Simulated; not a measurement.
# CH8BFSi2: results and run times by method

CH8BFSi2 (SMILES BC(F)[SiH2][SiH3]) has 13 atoms, and is taken here as neutral and with spin multiplicity 1. A run at the CCSD(T)/def2-TZVPP level (289 basis functions) finished in 2.2 min, on 4 threads of an Intel Xeon Platinum 8488C (Sapphire Rapids). Every run below took under five minutes.

Neighbour distances include: Si–Si 2.34 Å, Si–C 1.96 Å, C–F 1.39 Å, B–C 1.51 Å. Single points, run with an electronic-structure code. Each one ran with 4 threads of an Intel Xeon Platinum 8488C (Sapphire Rapids).

| Method | Basis | Energy (hartree) | Correlation energy (hartree) | HOMO–LUMO gap (eV) | Dipole (D) | Wall time | Notes |
| --- | --- | --- | --- | --- | --- | --- | --- |
| PBE-D4 | def2-TZVPP (289 functions) | −746.14373 | – | 4.47 | 1.67 | 2.3 s | also forces |
| r²SCAN-D4 | def2-TZVPP (289 functions) | −746.50142 | – | 5.08 | 1.70 | 3.6 s | also forces |
| PBE0-D4 | def2-TZVPP (289 functions) | −746.21747 | – | 6.72 | – | 2.6 s |  |
| ωB97M-V | def2-TZVPP (289 functions) | −746.51839 | – | 10.76 | 1.77 | 8.5 s | also forces |
| ωB97X-V | def2-TZVPP (289 functions) | −746.49951 | – | 11.17 | – | 6.0 s |  |
| B2PLYP | def2-TZVPP (289 functions) | −746.27080 | – | – | – | 5.5 s | 13 frozen orbitals |
| MP2 | def2-QZVPP (551 functions) | −745.42075 | −0.83543 | – | – | 22 s | 13 frozen orbitals |
| CCSD(T) | def2-TZVPP (289 functions) | −745.43077 | −0.87070 | – | – | 2.2 min | 13 frozen orbitals |

With matching settings and hardware, r²SCAN-D4/def2-TZVPP took about 1.5 times as long as PBE-D4/def2-TZVPP, and ωB97M-V/def2-TZVPP about 3.7 times. No ratio to PBE-D4/def2-TZVPP is drawn for the other higher levels, since the runs differ in settings.

The CCSD(T)/def2-TZVPP run was launched with `dft run in.yaml --threads 4 --pin off --events-out ev --progress --plain --max-ram 10444MiB`.

Times are wall-clock times, each measured once on a shared host, where other jobs can slow it. The program was a development build of December 2026, and later builds may differ in speed. Unless noted, its times include a search for a lower state from other starts. Results belong to these settings; their convergence is not shown here.
